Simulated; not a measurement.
# What HF and r²SCAN cost for C4H6F2SSe

C4H6F2SSe (SMILES CSC1(F)C[Se]C1F) has 14 atoms, and is taken here as neutral and with spin multiplicity 1. A run at the r²SCAN-D4/def2-SVP level (164 basis functions) took 1.2 s, on 4 threads of an AMD EPYC 9R45 (Zen 5).

Neighbour distances include: C–Se 1.98 to 1.99 Å, C–S 1.81 to 1.83 Å, C–F 1.35 to 1.38 Å, C–C 1.53 Å. Single points, computed with an electronic-structure code. Each run used 4 threads of an AMD EPYC 9R45 (Zen 5).
- r²SCAN-D4 (def2-SVP, 164 functions; no search from other starts): 1.2 s; energy −3154.54203 hartree
- HF (STO-3G, 63 functions): 0.24 s; energy −3115.92660 hartree

No ratio is drawn from the two times, since the runs differ in settings.

The r²SCAN-D4/def2-SVP run was launched with `dft run input.yaml --threads 4 --pin off --max-ram 7830MiB --events-out events.jsonl --progress --plain --runs-dir runs`.

Each time is the wall time of a single run on a shared host, where other jobs can slow it. The program was a development build of December 2026, and later builds may differ in speed. Unless noted, its times include a search for a lower state from other starts. Results belong to these settings; their convergence is not shown here.
